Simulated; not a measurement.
How long does PBE0 take for CH5ClO2Si2?

CH5ClO2Si2 (SMILES Cl[SiH]1CO[SiH2]O1) has 11 atoms, and is taken here as neutral and with spin multiplicity 1. A geometry optimisation at the PBE0/STO-3G level (47 basis functions) finished in 15 s, on 1 thread of an AMD EPYC 9R45 (Zen 5). Every run below took under a minute.

Neighbour distances at the start include: Si–Cl 2.01 Å, Si–O 1.70 to 1.72 Å, Si–C 1.88 Å, C–O 1.53 Å. Geometry optimisations, computed with an electronic-structure code.

Method  Basis                     Energy (hartree)  Dipole (D)  Wall time  Hardware                         Notes
PBE-D4  def2-SVP (121 functions)  −1229.73948       1.23        11 s       4 threads, Arm Neoverse V1
PBE0    STO-3G (47 functions)     −1216.04734       2.40        15 s       1 thread, AMD EPYC 9R45 (Zen 5)  no search from other starts

No ratio is drawn from the two times, since the runs differ in hardware and settings.

The PBE0/STO-3G run was launched with:
    dft run input.yaml --threads 1 --pin off --max-ram 2048MiB --backend cpu --events-out ev --progress --plain --runs-dir out

Each time is the wall time of a single run on a host shared with other jobs, which makes it rough. The program was a development build of December 2026, and later builds may differ in speed. Unless noted, its times include a search for a lower state from other starts. The results hold for the settings shown, and need not be converged.
